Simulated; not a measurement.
# Timings for C2H11AlO2Si: revPBE and PBE0

C2H11AlO2Si has 17 atoms, and is taken here as neutral and with spin multiplicity 3, which need not be its ground state. A run at the PBE0/def2-SVPD level (222 basis functions) took 67 s, on 2 threads of an Arm Neoverse V2. Every run below took under five minutes.

Neighbour distances include: Si–O 1.79 to 2.02 Å, Al–O 1.83 to 1.91 Å, Al–C 1.96 Å, Si–H 1.49 to 1.52 Å. Single point, run with an electronic-structure code. Settings: def2-SVPD (222 functions); unrestricted. PBE0 took 67 s on 2 threads of an Arm Neoverse V2. Result: energy −764.28719 hartree.

Another geometry was used too. Neighbour distances include: Si–O 1.76 to 2.01 Å, Al–O 1.82 to 1.89 Å, Al–C 1.95 to 1.96 Å, Si–H 1.48 to 1.52 Å. Single point with forces, computed with an electronic-structure code. Settings: cc-pVDZ (147 functions); unrestricted; density fitting. revPBE-D3(BJ) took 23 s on 4 threads of an Arm Neoverse V1. Result: energy −764.92959 hartree, dipole 2.46 D.

The PBE0/def2-SVPD run was launched with `dft run input.yaml --threads 2 --pin off --max-ram 6090MiB --events-out events.jsonl --progress --plain --runs-dir runs`.

Each time is the wall time of a single run on a host shared with other jobs, which makes it rough. The program was a development build of December 2026, and later builds may differ in speed. Unless noted, its times include a search for a lower state from other starts. The results hold for the settings shown, and need not be converged.
